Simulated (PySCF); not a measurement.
How long does B3LYP take for C4H5B2N?

C4H5B2N (SMILES BNBC#CC#C) has 12 atoms, and is taken here as neutral and with spin multiplicity 1. An NMR calculation at the B3LYP/pcSseg-1 level (144 basis functions) took 10 s in PySCF, on 1 thread of an Arm Neoverse V1. Every run below took under a minute.

Neighbour distances include: B–N 1.42 Å, C–C 1.22 to 1.37 Å, B–C 1.52 Å, N–H 1.02 Å. NMR calculations, computed with PySCF 2.14.0 (with in-house routines). Settings: pcSseg-1 (144 functions); density fitting. Each run used 1 thread of an Arm Neoverse V1.

Method   Mean C shielding (ppm)  Mean H shielding (ppm)  HOMO–LUMO gap (eV)  Wall time
LDA      87.0                    25.31                   3.25                14 s
B97-D    97.7                    26.33                   3.41                16 s
B3LYP    93.5                    26.28                   4.86                10 s
LC-ωPBE  98.0                    26.09                   9.94                20 s
WP04     92.9                    26.95                   4.46                10 s

On like hardware and at like settings, B3LYP took about 0.71 times as long as LDA. A ratio under one can come from fewer iterations or a quieter host.

Each time is the wall time of a single run on a shared host, where other jobs can slow it. Results belong to these settings; their convergence is not shown here.
